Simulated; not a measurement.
# Timings for BH2SF: HF and r²SCAN

BH2SF has 5 atoms, and is taken here as neutral and with spin multiplicity 1. A run at the r²SCAN-D4/def2-SVP level (56 basis functions) needed 2.7 s, on 1 thread of an Intel Xeon at 2.5 GHz (Skylake/Cascade Lake).

Neighbour distances: S–F 1.75 Å, B–S 1.86 Å, B–F 1.55 Å, B–H 1.17 Å. Single points, run with an electronic-structure code. Each one ran with 1 thread of an Intel Xeon at 2.5 GHz (Skylake/Cascade Lake).

| Method | Basis | Energy (hartree) | Wall time | Notes |
| --- | --- | --- | --- | --- |
| r²SCAN-D4 | def2-SVP (56 functions) | −523.69972 | 2.7 s | no search from other starts |
| HF | STO-3G (21 functions) | −516.71573 | 0.57 s |  |

No ratio is drawn from the two times, since the runs differ in settings.

The r²SCAN-D4/def2-SVP run was launched with `dft run input.yaml --threads 1 --pin off --max-ram 2610MiB --events-out events.jsonl --progress --plain --runs-dir runs`.

Each time is the wall time of a single run on a shared host, where other jobs can slow it. The program was a development build of December 2026, and later builds may differ in speed. Unless noted, its times include a search for a lower state from other starts. The results hold for the settings shown, and need not be converged.
